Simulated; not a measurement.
CdCl2 at 7 levels of theory: results, times and hardware

The system is a crystal of composition CdCl2. A run at the HSE06 level (3 atoms, 6×6×4 k mesh) took 2.8 min, on 2 threads of an Arm Neoverse V1. Every run below took under five minutes.

Cell: 3 atoms, space group P-3m1, edges of 3.829, 3.829 and 5.828 Å, angles of 90°, 90° and 60°, 24.67 Å³ per atom. Single points with forces, stress and bands on a path, computed with an electronic-structure code. Settings: no spin polarisation. Each one ran with 2 threads of an Arm Neoverse V1.

Method  Basis        k mesh  Gap (eV)  Pressure (GPa)  Largest force (eV/Å)  Wall time  Notes
PBE     PAW, 420 eV  8×8×4   3.61      2.5             0.095                 6.7 s
r²SCAN  PAW, 500 eV  8×8×4   4.25      0.9             0.012                 17 s
HF      PAW, 420 eV  6×6×4   12.53     5.5             0.194                 3.6 min    also fields on a grid
HSE06   PAW, 420 eV  6×6×4   5.00      1.3             0.080                 2.8 min
PBE0    PAW, 420 eV  6×6×4   5.72      1.2             0.089                 2.7 min

No ratio to PBE is drawn for r²SCAN, HSE06 or PBE0, since the runs differ in settings.

Starting cell: 3 atoms, space group P-3m1, edges of 3.855, 3.854 and 5.844 Å, angles of 90°, 89.9° and 60°, 25.07 Å³ per atom. Relaxations of cell and atoms, computed with an electronic-structure code. Settings: an 8×8×4 k mesh; no spin polarisation. Each one ran with 2 threads of an Arm Neoverse V1.

Method        Basis        Relaxed volume (Å³/atom)  Gap (eV)  Wall time
PBE-D4        PAW, 420 eV  25.15                     3.55      17 s
r²SCAN+rVV10  PAW, 500 eV  24.67                     4.19      78 s

No cost ratio is given, since the runs differ in settings.

The HSE06 run was launched with:
    dft run input.yaml --threads 2 --pin off --max-ram 2211MiB --backend cpu --events-out ev --progress --plain --runs-dir out

Each time is the wall time of a single run on a host shared with other jobs, which makes it rough. The program was a development build of December 2026, and later builds may differ in speed. Gaps are read on the k mesh, which can miss the band edges. The results hold for the settings shown, and need not be converged.
